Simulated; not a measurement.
MgCu6OF11: results and run times by method

The system is a periodic cell of composition MgCu6OF11. A run at the r²SCAN level (19 atoms, 7×6×4 k mesh) finished in 9.4 min, on 2 threads of an Arm Neoverse V1. Every run below took under ten minutes.

Cell: 19 atoms, space group P1, edges of 4.980, 5.423 and 8.710 Å, angles of 93°, 91° and 90°, 12.36 Å³ per atom. Single points with forces, stress, populations and field gradients, run with an electronic-structure code. Settings: a 7×6×4 k mesh; no spin polarisation. Each run used 2 threads of an Arm Neoverse V1.

Method  Basis        Gap (eV)  Pressure (GPa)  Largest force (eV/Å)  Wall time
PBE     PAW, 420 eV  none      0.5             0.179                 5.5 min
r²SCAN  PAW, 500 eV  none      −4.8            0.267                 9.4 min

No ratio is drawn from the two times, since the runs differ in settings.

The r²SCAN run was launched with:
    dft run input.yaml --threads 2 --pin off --max-ram 5120MiB --backend cpu --events-out ev --progress --plain --runs-dir out

Times are wall-clock times, each measured once on a shared host, where other jobs can slow it. The times of the program are those of a development build of December 2026. The results hold for the settings shown, and need not be converged.
